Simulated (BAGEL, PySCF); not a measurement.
# Timings for B2NH4F: HF, PBE0 and more

B2NH4F has 8 atoms, and is taken here as neutral and with spin multiplicity 1. An NMR calculation at the PBE0/pcSseg-2 level (200 basis functions) took 10 s in PySCF, on 1 thread of an Arm Neoverse V2. Every run below took under a minute.

Neighbour distances: B–F 1.29 Å, B–N 1.36 to 1.47 Å, N–H 1.02 Å, B–H 1.17 to 1.18 Å. Single points, run with BAGEL 1.2.2. Settings: 6-311+G** (112 functions); density fitting with qzvpp-jkfit. Hardware for each run: 1 thread of an Arm Neoverse V2.

| Method | Energy (hartree) | HOMO–LUMO gap (eV) | Dipole (D) | Wall time |
| --- | --- | --- | --- | --- |
| HF | −205.75871 | 13.32 | 2.09 | 1.1 s |
| B3LYP | −206.88011 | 7.07 | 1.99 | 9.0 s |
| PBE0 | −206.62650 | 7.48 | 1.99 | 8.7 s |

No ratio to HF is drawn for B3LYP or PBE0, because of a very short run.

Another geometry was used too. Neighbour distances: B–F 1.33 Å, B–N 1.41 to 1.42 Å, N–H 1.02 Å, B–H 1.20 to 1.21 Å. NMR calculation, run with PySCF 2.14.0 (with in-house routines). Settings: pcSseg-2 (200 functions); density fitting. PBE0 took 10 s on 1 thread of an Arm Neoverse V2. Result: mean H shielding 25.69 ppm, HOMO–LUMO gap 8.33 eV.

The PBE0/6-311+G** run was launched with `BAGEL_NUM_THREADS=1 BAGEL calc.json > calc.out`.

Each time is the wall time of a single run on a shared host, where other jobs can slow it. The results hold for the settings shown, and need not be converged.
